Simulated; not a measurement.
# C6H21Al3S3: results and run times by method

C6H21Al3S3 has 33 atoms, and is taken here as neutral and with spin multiplicity 3, which need not be its ground state. A run at the PBE0-D4/def2-SVP level (297 basis functions) needed 53 s, on 4 threads of an Arm Neoverse V1. Every run below took under a minute.

Neighbour distances: Al–S 2.38 to 2.41 Å, Al–C 1.97 Å, S–H 1.36 Å, C–H 1.11 Å. Single points, computed with an electronic-structure code. Settings: def2-SVP (297 functions); unrestricted; no search from other starts. Each run used 4 threads of an Arm Neoverse V1.
- PBE-D4 (started from an earlier run): 27 s; energy −2161.17589 hartree
- r²SCAN-D4 (started from an earlier run): 54 s; energy −2162.12762 hartree
- PBE0-D4: 53 s; energy −2161.38502 hartree

No ratio to PBE-D4 is drawn for r²SCAN-D4 or PBE0-D4, because of different settings or a start from an earlier run.

The PBE0-D4 run was launched with `dft run in.yaml --threads 4 --pin off --events-out ev --progress --plain --max-ram 6963MiB`.

Times are wall-clock times, each measured once on a host shared with other jobs, which makes it rough. The times of the program are those of a development build of December 2026. The results hold for the settings shown, and need not be converged.
